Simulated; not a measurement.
# C8H12O4Si: results and run times by method

C8H12O4Si has 25 atoms, and is taken here with a charge of −1 and with spin multiplicity 2. A run at the PBE0-D4/def2-SVP level (246 basis functions) finished in 20 s, on 4 threads of an Arm Neoverse V2. Every run below took under a minute.

Neighbour distances include: Si–O 1.73 to 1.74 Å, Si–C 1.86 Å, C–O 1.22 to 1.36 Å, C–C 1.35 to 1.51 Å. Single points, computed with an electronic-structure code. Settings: def2-SVP (246 functions); unrestricted; no search from other starts. Each one ran with 4 threads of an Arm Neoverse V2.

| Method | Energy (hartree) | Wall time | Notes |
| --- | --- | --- | --- |
| LDA | −895.80914 | 4.0 s | started from an earlier run |
| PBE-D4 | −901.14690 | 10 s | started from an earlier run |
| PBE0-D4 | −901.18886 | 20 s |  |

No ratio to PBE-D4 is drawn for PBE0-D4, since the runs differ in settings. The highest filled level lies above zero in at least one run, where the extra charge is then held only by the finite basis.

The PBE0-D4 run was launched with `dft run in.yaml --threads 4 --pin off --events-out ev --progress --plain --max-ram 6963MiB`.

Times are wall-clock times, each measured once on a host shared with other jobs, which makes it rough. The times of the program are those of a development build of December 2026. The results hold for the settings shown, and need not be converged.
